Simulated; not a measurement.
# What HF and r²SCAN cost for MoH2SO2F2

MoH2SO2F2 has 8 atoms, and is taken here as neutral and with spin multiplicity 3, which need not be its ground state. A run at the r²SCAN-D4/def2-SVP level (115 basis functions) needed 6.0 s, on 2 threads of an Arm Neoverse V1. Every run below took under a minute.

Neighbour distances include: Mo–S 2.32 Å, Mo–F 1.98 Å, Mo–O 1.69 to 1.79 Å, S–O 1.65 Å. No bond of normal length joins MoHSO2F and HF, which come within 1.62 Å. Single points, computed with an electronic-structure code. Settings: unrestricted. Hardware for each run: 2 threads of an Arm Neoverse V1.
- r²SCAN-D4 (def2-SVP, 115 functions; no search from other starts; core potential): 6.0 s; energy −817.21552 hartree
- HF (STO-3G, 58 functions): 11 s; energy −4674.08259 hartree

No ratio is drawn from the two times, since the runs differ in settings. ⟨S²⟩ of the unrestricted determinant reaches 2.68, against 2.00 for a pure spin state.

The r²SCAN-D4/def2-SVP run was launched with `dft run input.yaml --threads 2 --pin off --max-ram 5220MiB --events-out events.jsonl --progress --plain --runs-dir runs`.

Each time is the wall time of a single run on a host shared with other jobs, which makes it rough. The program was a development build of December 2026, and later builds may differ in speed. Unless noted, its times include a search for a lower state from other starts. The results hold for the settings shown, and need not be converged.
